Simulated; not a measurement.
Timings for LiAsH: PBE, full CI and more

LiAsH has 3 atoms, and is taken here with a charge of +1 and with spin multiplicity 3, which need not be its ground state. A run at the full CI/6-31G level (40 basis functions) took 13 s, on 1 thread of an Arm Neoverse V1. Every run below took under a minute.

Neighbour distances: As–H 1.54 Å. No bond of normal length joins AsH and Li, which come within 3.55 Å. Single points, run with an electronic-structure code. Each run used 1 thread of an Arm Neoverse V1.

Method          Basis                      Energy (hartree)  Correlation energy (hartree)  Wall time  Notes
PBE             6-31G (40 functions)       −2242.98335       –                             1.2 s      unrestricted
revPBE          6-31G (40 functions)       −2243.17365       –                             1.2 s      unrestricted
B97M-V          6-31G (40 functions)       −2242.95739       –                             4.9 s      unrestricted
r²SCAN          6-31G (40 functions)       −2243.32890       –                             3.1 s      unrestricted; also forces
HF              6-31G (40 functions)       −2241.66025       –                             0.42 s     unrestricted
B3LYP           6-31G (40 functions)       −2243.39984       –                             1.4 s      unrestricted
PBE0            6-31G (40 functions)       −2243.06223       –                             1.8 s      unrestricted; also forces
ωB97M-V         6-31G (40 functions)       −2243.21975       –                             8.0 s      unrestricted; also forces
B2PLYP          6-31G (40 functions)       −2242.90896       –                             1.6 s      15 frozen orbitals; unrestricted
MP2             6-31G (40 functions)       −2241.89275       −0.23620                      1.5 s      no frozen orbitals; restricted open-shell; no search from other starts; also forces
RPA@PBE         6-31G (40 functions)       −2241.72996       −0.08034                      1.4 s      15 frozen orbitals; unrestricted
SC-NEVPT2(4,5)  def2-mTZVP (47 functions)  −2242.08158       –                             2.0 s      frozen core; restricted open-shell
CCSD(T)         6-31G (40 functions)       −2241.70435       −0.04409                      1.4 s      15 frozen orbitals; unrestricted; also forces
CCSDT(Q)        6-31G (40 functions)       −2241.70449       −0.04423                      3.1 s      15 frozen orbitals; unrestricted
full CI         6-31G (40 functions)       −2241.70444       –                             13 s       15 frozen orbitals; restricted open-shell

No ratio to PBE/6-31G is drawn for the higher levels, because of different settings or searches for a lower state. CCSDT(Q)/6-31G lies 0.14 millihartree below CCSD(T)/6-31G.

The full CI/6-31G run was launched with:
    dft run in.yaml --threads 1 --pin off --events-out ev --progress --plain --max-ram 2393MiB

Each time is the wall time of a single run on a shared host, where other jobs can slow it. The times of the program are those of a development build of December 2026. Unless noted, its times include a search for a lower state from other starts. The results hold for the settings shown, and need not be converged.
